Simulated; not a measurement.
# Timings for C4H6: PBE, CCSD(T) and more

C4H6 has 10 atoms, and is taken here with a charge of +1 and with spin multiplicity 2. A run at the CCSD(T)/def2-TZVPP level (208 basis functions) finished in 97 s, on 4 threads of an Intel Xeon Platinum 8488C (Sapphire Rapids). Every run below took under five minutes.

Neighbour distances: C–C 1.30 to 1.50 Å, C–H 1.09 Å. Single points, run with an electronic-structure code. Settings: unrestricted. Each run used 4 threads of an Intel Xeon Platinum 8488C (Sapphire Rapids).

| Method | Basis | Energy (hartree) | Correlation energy (hartree) | Wall time | Notes |
| --- | --- | --- | --- | --- | --- |
| PBE-D4 | def2-TZVPP (208 functions) | −155.47789 | – | 4.0 s |  |
| r²SCAN-D4 | def2-TZVPP (208 functions) | −155.59264 | – | 4.6 s |  |
| B3LYP-D4 | def2-TZVPP (208 functions) | −155.70437 | – | 5.5 s |  |
| PBE0-D4 | def2-TZVPP (208 functions) | −155.49373 | – | 5.0 s |  |
| ωB97M-V | def2-TZVPP (208 functions) | −155.60198 | – | 13 s |  |
| B2PLYP | def2-TZVPP (208 functions) | −155.53632 | – | 6.5 s | 4 frozen orbitals |
| MP2 | def2-QZVPP (408 functions) | −155.29319 | −0.62566 | 38 s | 4 frozen orbitals |
| CCSD(T) | def2-TZVPP (208 functions) | −155.32489 | −0.66436 | 97 s | 4 frozen orbitals |

No ratio to PBE-D4/def2-TZVPP is drawn for the higher levels, because of different settings or searches for a lower state.

The CCSD(T)/def2-TZVPP run was launched with `dft run in.yaml --threads 4 --pin off --events-out ev --progress --plain --max-ram 10444MiB`.

Times are wall-clock times, each measured once on a shared host, where other jobs can slow it. The program was a development build of December 2026, and later builds may differ in speed. Unless noted, its times include a search for a lower state from other starts. The results hold for the settings shown, and need not be converged.
